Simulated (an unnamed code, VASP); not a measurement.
# How long does r²SCAN take for Cs2SiSb2?

The system is a crystal of composition Cs2SiSb2. A relaxation of cell and atoms at the r²SCAN+rVV10 level (5 atoms, 8×8×8 k mesh) needed 5.4 min in the unnamed code, on 2 threads of an Arm Neoverse V2.

Starting cell: 5 atoms, space group Immm, edges of 12.469 Å, angles of 158.6°, 163.9° and 26.9°, 39.30 Å³ per atom. Relaxation of cell and atoms, run with the unnamed code. Settings: plane waves to 500 eV with PAW; an 8×8×8 k mesh; no spin polarisation. r²SCAN+rVV10 took 5.4 min on 2 threads of an Arm Neoverse V2. Result: relaxed volume 40.82 Å³/atom, no gap.

The cell is the same as at the start above. Single point with forces and stress, run with VASP 6.6.1. Settings: plane waves to 500 eV with PAW (Cs_sv, Sb, Si); a 6×6×6 k mesh; no spin polarisation; PBEsol. Result: no gap, pressure 0.1 GPa.

The r²SCAN+rVV10 run was launched with `dft run input.yaml --threads 2 --pin off --max-ram 2211MiB --backend cpu --events-out ev --progress --plain --runs-dir out`.

Times are wall-clock times, each measured once on a shared host, where other jobs can slow it. The unnamed code was a development build of December 2026, and later builds may differ in speed. The results hold for the settings shown, and need not be converged.
